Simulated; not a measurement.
# C4H6O2Si at 3 levels of theory: results, times and hardware

C4H6O2Si (SMILES Oc1cocc1[SiH3]) has 13 atoms, and is taken here as neutral and with spin multiplicity 1. A run at the CCSD(T)/def2-SVP level (132 basis functions) needed 23 s, on 2 threads of an Intel Xeon Platinum 8375C (Ice Lake). Every run below took under a minute.

Neighbour distances include: Si–C 1.86 Å, C–O 1.35 to 1.37 Å, C–C 1.38 to 1.45 Å, Si–H 1.50 to 1.51 Å. Single points, computed with an electronic-structure code. Each run used 2 threads of an Intel Xeon Platinum 8375C (Ice Lake).

| Method | Basis | Energy (hartree) | Correlation energy (hartree) | Wall time | Notes |
| --- | --- | --- | --- | --- | --- |
| MP2 | def2-TZVPP (312 functions) | −594.93296 | −1.22804 | 12 s | 11 frozen orbitals |
| CCSD(T) | def2-SVP (132 functions) | −594.32279 | −1.07320 | 23 s | 11 frozen orbitals |

No cost ratio is given, since the runs differ in settings.

Another geometry was used too. Neighbour distances include: Si–C 1.87 Å, C–O 1.34 to 1.36 Å, C–C 1.36 to 1.43 Å, Si–H 1.46 to 1.47 Å. Single point, computed with an electronic-structure code. Settings: def2-SVP (132 functions); no search from other starts. r²SCAN-D4 took 2.6 s on 2 threads of an Intel Xeon Platinum 8375C (Ice Lake). Result: energy −595.42734 hartree, HOMO–LUMO gap 4.49 eV.

The CCSD(T)/def2-SVP run was launched with `dft run input.yaml --threads 2 --pin off --max-ram 5220MiB --events-out events.jsonl --progress --plain --runs-dir runs`.

Each time is the wall time of a single run on a shared host, where other jobs can slow it. The times of the program are those of a development build of December 2026. Unless noted, its times include a search for a lower state from other starts. The results hold for the settings shown, and need not be converged.
